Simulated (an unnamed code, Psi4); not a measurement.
# Timings for C6H12: PBE, CCSD(T) and more

C6H12 has 18 atoms, and is taken here with a charge of +1 and with spin multiplicity 2. A run at the CCSD(T)/def2-TZVPP level (354 basis functions) needed 2.3 min in the unnamed code, on one NVIDIA H100 GPU and 2 threads of an AMD EPYC 7R13 (Zen 3).

Neighbour distances: C–C 1.52 to 1.53 Å, C–H 1.09 to 1.10 Å. Single points, computed with the unnamed code. Settings: unrestricted. Each run used one NVIDIA H100 GPU and 2 threads of an AMD EPYC 7R13 (Zen 3).

| Method | Basis | Energy (hartree) | Correlation energy (hartree) | Wall time | Notes |
| --- | --- | --- | --- | --- | --- |
| PBE-D4 | def2-TZVPP (354 functions) | −235.26992 | – | 14 s |  |
| r²SCAN-D4 | def2-TZVPP (354 functions) | −235.44272 | – | 13 s |  |
| B3LYP-D4 | def2-TZVPP (354 functions) | −235.60772 | – | 12 s |  |
| PBE0-D4 | def2-TZVPP (354 functions) | −235.29804 | – | 10 s |  |
| ωB97M-V | def2-TZVPP (354 functions) | −235.43267 | – | 27 s |  |
| B2PLYP | def2-TZVPP (354 functions) | −235.34039 | – | 22 s | 6 frozen orbitals |
| MP2 | def2-QZVPP (702 functions) | −234.99271 | −1.08475 | 50 s | 6 frozen orbitals |
| CCSD(T) | def2-TZVPP (354 functions) | −235.03590 | −1.13891 | 2.3 min | 6 frozen orbitals |

No ratio to PBE-D4/def2-TZVPP is drawn for the higher levels, because of different settings or searches for a lower state. The T1 diagnostic reaches 0.054, so coupled cluster is less dependable here than usual.

Another geometry was used too. Neighbour distances: C–C 1.52 Å, C–H 1.09 to 1.10 Å. Single points, computed with Psi4 1.11. Settings: 6-31G* (108 functions); unrestricted.

| Method | Energy (hartree) | Correlation energy (hartree) | Notes |
| --- | --- | --- | --- |
| PBE | −235.17304 | – | also forces |
| r²SCAN | −235.35156 | – |  |
| HF | −233.78219 | – |  |
| PBE0 | −235.21157 | – |  |
| DSD-PBEP86 | −234.88717 | – | 6 frozen orbitals; density fitting for correlation |
| MP2 | −234.58478 | −0.80260 | 6 frozen orbitals |

No ratio to PBE is drawn for the higher levels, since the runs differ in hardware and settings.

The CCSD(T)/def2-TZVPP run was launched with `dft run in.yaml --threads 2 --pin off --events-out ev --progress --plain --max-ram 22528MiB --backend cuda --devices 0, --max-vram 18GiB`.

Each time is the wall time of a single run on a shared host, where other jobs can slow it. Other jobs may have used the GPU too. The unnamed code was a development build of December 2026, and later builds may differ in speed. Unless noted, its times include a search for a lower state from other starts. Results belong to these settings; their convergence is not shown here.
